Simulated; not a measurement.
# Timings for CH4Al2N: HF and r²SCAN

CH4Al2N (SMILES [AlH2][N]1[CH2][Al]1) has 8 atoms, and is taken here as neutral and with spin multiplicity 2. A run at the r²SCAN-D4/def2-SVP level (84 basis functions) needed 3.6 s, on 2 threads of an Arm Neoverse V1. Every run below took under ten seconds.

Neighbour distances include: Al–N 1.81 to 1.84 Å, Al–C 2.05 Å, C–N 1.46 Å, Al–H 1.54 to 1.55 Å. Single points, run with an electronic-structure code. Settings: unrestricted. Each run used 2 threads of an Arm Neoverse V1.
- r²SCAN-D4 (def2-SVP, 84 functions; no search from other starts): 3.6 s; energy −579.73016 hartree
- HF (STO-3G, 32 functions): 0.30 s; energy −571.42759 hartree

No cost ratio is given, since the runs differ in settings.

The r²SCAN-D4/def2-SVP run was launched with `dft run input.yaml --threads 2 --pin off --max-ram 4350MiB --events-out events.jsonl --progress --plain --runs-dir runs`.

Times are wall-clock times, each measured once on a host shared with other jobs, which makes it rough. The program was a development build of December 2026, and later builds may differ in speed. Unless noted, its times include a search for a lower state from other starts. The results hold for the settings shown, and need not be converged.
